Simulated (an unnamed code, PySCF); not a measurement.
# How long does PBE0 take for C5H11BS?

C5H11BS (SMILES C=CSBCCC) has 18 atoms, and is taken here as neutral and with spin multiplicity 1. An NMR calculation at the PBE0/pcSseg-1 level (181 basis functions) took 24 s in PySCF, on 1 thread of an Arm Neoverse V1.

Neighbour distances include: C–S 1.77 Å, B–S 1.77 Å, C–C 1.32 to 1.54 Å, B–C 1.58 Å. Single points, run with the unnamed code. Each run used 4 threads of an Arm Neoverse V1.
- r²SCAN-D4 (def2-SVP, 157 functions; no search from other starts): energy −619.74007 hartree
- HF (STO-3G, 50 functions): energy −610.99393 hartree

Another geometry was used too. Neighbour distances include: C–S 1.77 Å, B–S 1.77 Å, C–C 1.32 to 1.53 Å, B–C 1.58 Å. NMR calculation, run with PySCF 2.14.0 (with in-house routines). Settings: pcSseg-1 (181 functions); density fitting. PBE0 took 24 s on 1 thread of an Arm Neoverse V1. Result: mean C shielding 118.7 ppm, mean H shielding 28.54 ppm, HOMO–LUMO gap 6.05 eV.

The r²SCAN-D4/def2-SVP run was launched with `dft run input.yaml --threads 4 --pin off --max-ram 7830MiB --events-out events.jsonl --progress --plain --runs-dir runs`.

Each time is the wall time of a single run on a host shared with other jobs, which makes it rough. Results belong to these settings; their convergence is not shown here.
